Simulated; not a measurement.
In4Bi3P at 3 levels of theory: results, times and hardware

The system is a crystal of composition In4Bi3P. A run at the HSE06 level (8 atoms, 4×4×2 k mesh) finished in 1.9 min, on one NVIDIA H100 GPU and 2 threads of an AMD EPYC 7R13 (Zen 3). Every run below took under five minutes.

Cell: 8 atoms, space group P-4m2, edges of 4.622, 4.622 and 13.095 Å, angles of 90°, 34.98 Å³ per atom. Single points with forces, stress and bands on a path, run with an electronic-structure code. Settings: no spin polarisation.

Method  Basis        k mesh  Gap (eV)  Pressure (GPa)  Largest force (eV/Å)  Wall time  Hardware                                            Notes
PBE     PAW, 420 eV  6×6×2   none      1.5             0.098                 35 s       2 threads, AMD EPYC 7R13 (Zen 3)                    also fields on a grid
r²SCAN  PAW, 500 eV  6×6×2   none      0.0             0.002                 25 s       2 threads, AMD EPYC 7R13 (Zen 3)
HSE06   PAW, 420 eV  4×4×2   none      −0.1            0.020                 1.9 min    1 × NVIDIA H100 + 2 threads, AMD EPYC 7R13 (Zen 3)

No ratio to PBE is drawn for r²SCAN or HSE06, since the runs differ in hardware or settings.

Starting cell: 8 atoms, space group P-4m2, edges of 4.681, 4.681 and 13.281 Å, angles of 90°, 36.37 Å³ per atom. Relaxation of cell and atoms, run with an electronic-structure code. Settings: plane waves to 500 eV with PAW; a 6×6×2 k mesh; no spin polarisation. r²SCAN took 1.9 min on 2 threads of an AMD EPYC 7R13 (Zen 3). Result: relaxed volume 34.98 Å³/atom, no gap.

The r²SCAN (relaxation) run was launched with:
    dft run input.yaml --threads 2 --pin off --max-ram 29491MiB --backend cpu --events-out ev --progress --plain --runs-dir out

Times are wall-clock times, each measured once on a shared host, where other jobs can slow it. Other jobs may have used the GPU too. The program was a development build of December 2026, and later builds may differ in speed. The results hold for the settings shown, and need not be converged.
